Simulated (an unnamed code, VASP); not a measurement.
# NiAu: PBEsol and r²SCAN

The system is a crystal of composition NiAu. A relaxation of cell and atoms at the r²SCAN level (2 atoms, 14×14×14 k mesh) finished in 88 s in the unnamed code, on 1 thread of an Arm Neoverse V1.

Starting cell: 2 atoms, space group Pm-3m, edges of 3.034 Å, angles of 90°, 13.96 Å³ per atom. Relaxation of cell and atoms, run with the unnamed code. Further output: populations. Settings: plane waves to 500 eV with PAW; a 14×14×14 k mesh; spin-polarised. r²SCAN took 88 s on 1 thread of an Arm Neoverse V1. Result: relaxed volume 13.95 Å³/atom, no gap, net moment 0.53 μB.

Starting cell: 2 atoms, space group Pm-3m, edges of 2.880 Å, angles of 90°, 11.94 Å³ per atom. Relaxation of cell and atoms, run with VASP 6.6.1. Settings: plane waves to 600 eV with PAW (Au, Ni); an 8×8×8 k mesh; no spin polarisation; PBEsol. Result: relaxed volume 13.65 Å³/atom, no gap.

The r²SCAN run was launched with `dft run input.yaml --threads 1 --pin off --max-ram 2560MiB --backend cpu --events-out ev --progress --plain --runs-dir out`.

Each time is the wall time of a single run on a host shared with other jobs, which makes it rough. The unnamed code was a development build of December 2026, and later builds may differ in speed. With spin, its times can include a search for a lower state. Some runs may not have reached the lowest state. Results belong to these settings; their convergence is not shown here.
